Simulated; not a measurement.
Timings for C3H7BO: LDA, CCSD(T) and more

C3H7BO (SMILES CCC1BO1) has 12 atoms, and is taken here as neutral and with spin multiplicity 1. A run at the CCSD(T)/def2-TZVPP level (253 basis functions) needed 1.7 min, on 4 threads of an Arm Neoverse V2. Every run below took under five minutes.

Neighbour distances include: C–O 1.51 Å, B–O 1.33 Å, C–C 1.50 to 1.52 Å, B–C 1.51 Å. Single points, computed with an electronic-structure code. Each one ran with 4 threads of an Arm Neoverse V2.

Method     Basis                       Energy (hartree)  Correlation energy (hartree)  HOMO–LUMO gap (eV)  Dipole (D)  Wall time  Notes
LDA        def2-TZVPP (253 functions)  −216.73702        –                             4.92                –           0.90 s
BLYP-D4    def2-TZVPP (253 functions)  −218.60442        –                             5.09                –           1.6 s
B97M-V     def2-TZVPP (253 functions)  −218.67176        –                             5.69                –           7.0 s
r²SCAN-D4  def2-TZVPP (253 functions)  −218.55110        –                             5.68                1.43        3.5 s      also forces
BHLYP-D4   def2-TZVPP (253 functions)  −218.55921        –                             9.59                –           1.9 s
HSE06-D4   def2-TZVPP (253 functions)  −218.40808        –                             6.60                –           2.1 s
PBE0-D4    def2-TZVPP (253 functions)  −218.42115        –                             7.39                –           1.8 s
B2PLYP     def2-TZVPP (253 functions)  −218.49101        –                             –                   –           3.9 s      5 frozen orbitals
MP2        def2-QZVPP (495 functions)  −218.21048        −0.90393                      –                   –           17 s       5 frozen orbitals
RPA@PBE    def2-TZVPP (253 functions)  −218.63723        −1.39105                      –                   –           4.0 s      5 frozen orbitals
CCSD(T)    def2-TZVPP (253 functions)  −218.21717        −0.92094                      –                   –           1.7 min    5 frozen orbitals

With matching settings and hardware, B2PLYP/def2-TZVPP took about 2.5 times as long as BLYP-D4/def2-TZVPP, RPA@PBE/def2-TZVPP about 2.6 times and CCSD(T)/def2-TZVPP about 66 times. No ratio to BLYP-D4/def2-TZVPP is drawn for r²SCAN-D4/def2-TZVPP or MP2/def2-QZVPP, since the runs differ in settings.

The CCSD(T)/def2-TZVPP run was launched with:
    dft run in.yaml --threads 4 --pin off --events-out ev --progress --plain --max-ram 10444MiB

Each time is the wall time of a single run on a host shared with other jobs, which makes it rough. The times of the program are those of a development build of December 2026. Unless noted, its times include a search for a lower state from other starts. Results belong to these settings; their convergence is not shown here.
